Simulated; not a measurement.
# The cost of calculations on CH5FSeSi2

CH5FSeSi2 (SMILES F[SiH]1C[SiH2][Se]1) has 10 atoms, and is taken here as neutral and with spin multiplicity 1. A geometry optimisation at the PBE0-D4/def2-TZVP level (214 basis functions) finished in 30 s, on 4 threads of an Arm Neoverse V1.

Neighbour distances at the start include: Si–Se 2.30 to 2.32 Å, Si–F 1.64 Å, Si–C 1.89 to 1.91 Å, Si–H 1.50 Å. Geometry optimisation, run with an electronic-structure code. Settings: def2-TZVP (214 functions). PBE0-D4 took 30 s on 4 threads of an Arm Neoverse V1. Result: energy −3121.04879 hartree, dipole 2.27 D.

Neighbour distances at the start include: Si–Se 2.27 to 2.30 Å, Si–F 1.63 Å, Si–C 1.86 to 1.90 Å, Si–H 1.40 to 1.48 Å. Geometry optimisation, run with an electronic-structure code. Settings: def2-SVP (121 functions). PBE-D4 took 13 s on 4 threads of an Arm Neoverse V1. Result: energy −3120.22981 hartree, dipole 2.25 D.

The PBE0-D4/def2-TZVP run was launched with `dft run in.yaml --threads 4 --pin off --events-out ev --progress --plain --max-ram 10444MiB`.

Times are wall-clock times, each measured once on a shared host, where other jobs can slow it. The program was a development build of December 2026, and later builds may differ in speed. Unless noted, its times include a search for a lower state from other starts. The results hold for the settings shown, and need not be converged.
